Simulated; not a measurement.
# Timings for GeNH3Br2: LDA, CCSD(T) and more

GeNH3Br2 (SMILES [NH2][GeH]([Br])[Br]) has 7 atoms, and is taken here as neutral and with spin multiplicity 1. A run at the CCSD(T)/def2-TZVPP level (217 basis functions) needed 3.6 min, on 4 threads of an Arm Neoverse V1.

Neighbour distances: Ge–Br 2.29 to 2.32 Å, Ge–N 1.81 Å, Ge–H 1.53 Å, N–H 1.01 Å. Single points, computed with an electronic-structure code. Each one ran with 4 threads of an Arm Neoverse V1.

| Method | Basis | Energy (hartree) | Correlation energy (hartree) | HOMO–LUMO gap (eV) | Dipole (D) | Wall time | Notes |
| --- | --- | --- | --- | --- | --- | --- | --- |
| LDA | def2-TZVPP (217 functions) | −7271.27055 | – | 4.61 | – | 1.4 s |  |
| BLYP-D4 | def2-TZVPP (217 functions) | −7282.10225 | – | 4.61 | – | 2.2 s |  |
| B97M-V | def2-TZVPP (217 functions) | −7280.68351 | – | 5.46 | – | 10 s |  |
| r²SCAN-D4 | def2-TZVPP (217 functions) | −7281.94063 | – | 5.29 | 2.04 | 5.5 s | also forces |
| HSE06-D4 | def2-TZVPP (217 functions) | −7281.09924 | – | 6.26 | – | 4.5 s |  |
| PBE0-D4 | def2-TZVPP (217 functions) | −7281.09268 | – | 7.03 | – | 3.8 s |  |
| r²SCAN0-D4 | def2-TZVPP (217 functions) | −7281.91317 | – | 7.39 | – | 6.5 s |  |
| B2PLYP | def2-TZVPP (217 functions) | −7280.82844 | – | – | – | 7.0 s | 28 frozen orbitals |
| MP2 | def2-QZVPP (414 functions) | −7278.60981 | −1.92947 | – | – | 25 s | 28 frozen orbitals |
| RPA@PBE | def2-TZVPP (217 functions) | −7277.99935 | −1.53259 | – | – | 5.5 s | 28 frozen orbitals |
| CCSD(T) | def2-TZVPP (217 functions) | −7277.60466 | −1.06750 | – | – | 3.6 min | 28 frozen orbitals |

At the same numerical settings on the same kind of machine, B2PLYP/def2-TZVPP took about 5.2 times as long as LDA/def2-TZVPP, RPA@PBE/def2-TZVPP about 4.1 times and CCSD(T)/def2-TZVPP about 160 times. No ratio to LDA/def2-TZVPP is drawn for r²SCAN-D4/def2-TZVPP or MP2/def2-QZVPP, since the runs differ in settings.

The CCSD(T)/def2-TZVPP run was launched with `dft run in.yaml --threads 4 --pin off --events-out ev --progress --plain --max-ram 10444MiB`.

Each time is the wall time of a single run on a shared host, where other jobs can slow it. The program was a development build of December 2026, and later builds may differ in speed. Unless noted, its times include a search for a lower state from other starts. The results hold for the settings shown, and need not be converged.
